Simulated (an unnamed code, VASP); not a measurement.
# How long does r²SCAN take for SrPb2Se3?

The system is a crystal of composition SrPb2Se3. A relaxation of cell and atoms at the r²SCAN+rVV10 level (6 atoms, 4×4×8 k mesh) took 5.2 min in the unnamed code, on 2 threads of an Intel Xeon 6975P-C (Granite Rapids).

Starting cell: 6 atoms, space group Cmmm, edges of 9.330, 9.330 and 3.093 Å, angles of 90°, 90° and 142.7°, 27.17 Å³ per atom. Relaxation of cell and atoms, run with the unnamed code. Settings: plane waves to 500 eV with PAW; a 4×4×8 k mesh; no spin polarisation. r²SCAN+rVV10 took 5.2 min on 2 threads of an Intel Xeon 6975P-C (Granite Rapids). Result: relaxed volume 31.10 Å³/atom, no gap.

The cell is the same as at the start above. Single point with forces and stress, computed with VASP 6.6.1. Settings: plane waves to 500 eV with PAW (Pb_d, Se, Sr_sv); a 4×4×4 k mesh; no spin polarisation; PBEsol. Result: no gap, pressure 0.1 GPa, largest force 0.024 eV/Å.

The r²SCAN+rVV10 run was launched with `dft run input.yaml --threads 2 --pin off --max-ram 2211MiB --backend cpu --events-out ev --progress --plain --runs-dir out`.

Each time is the wall time of a single run on a host shared with other jobs, which makes it rough. The unnamed code was a development build of December 2026, and later builds may differ in speed. The 4×4×4 mesh is coarse, and a denser one would cost more. Results belong to these settings; their convergence is not shown here.
